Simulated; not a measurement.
# Timings for C6H9Br3FeN3: PBE, RPA@PBE and more

C6H9Br3FeN3 has 22 atoms, and is taken here as neutral and with spin multiplicity 4, which need not be its ground state. A run at the RPA@PBE/def2-TZVP level (522 basis functions) finished in 11 s, on one NVIDIA H100 GPU and 2 threads of an AMD EPYC 7R13 (Zen 3), building on an earlier run. Every run below took under a minute.

Neighbour distances include: Fe–Br 2.46 to 2.47 Å, Fe–N 1.88 to 2.21 Å, C–N 1.17 Å, C–C 1.45 Å. Single points, run with an electronic-structure code. Settings: unrestricted; no search from other starts. Each run used one NVIDIA H100 GPU and 2 threads of an AMD EPYC 7R13 (Zen 3).

| Method | Basis | Energy (hartree) | Correlation energy (hartree) | Wall time | Notes |
| --- | --- | --- | --- | --- | --- |
| PBE-D4 | def2-TZVP (522 functions) | −9382.91263 | – | 6.5 s | density fitting; started from an earlier run |
| r²SCAN-D4 | def2-TZVP (522 functions) | −9384.48876 | – | 10 s | density fitting; started from an earlier run |
| HF | STO-3G (126 functions) | −9273.99892 | – | 2.3 s |  |
| B3LYP-D4 | def2-TZVP (522 functions) | −9384.92059 | – | 9.5 s | density fitting; started from an earlier run |
| PBE0-D4 | def2-TZVP (522 functions) | −9383.16792 | – | 7.5 s | density fitting; started from an earlier run |
| r²SCANh-D4 | def2-TZVP (522 functions) | −9384.43405 | – | 13 s | density fitting; started from an earlier run |
| MP2 | def2-TZVP (522 functions) | −9378.52839 | −2.84768 | 11 s | 41 frozen orbitals; started from an earlier run |
| RPA@PBE | def2-TZVP (522 functions) | −9379.86210 | −4.52124 | 11 s | 41 frozen orbitals; started from an earlier run |

No ratio to PBE-D4/def2-TZVP is drawn for the higher levels, because of different settings or a start from an earlier run. ⟨S²⟩ of the unrestricted determinant reaches 4.76, against 3.75 for a pure spin state.

The RPA@PBE/def2-TZVP run was launched with `dft run in.yaml --threads 2 --pin off --events-out ev --progress --plain --max-ram 22528MiB --backend cuda --devices 0, --max-vram 18GiB`.

Times are wall-clock times, each measured once on a host shared with other jobs, which makes it rough. Other jobs may have used the GPU too. The times of the program are those of a development build of December 2026. The results hold for the settings shown, and need not be converged.
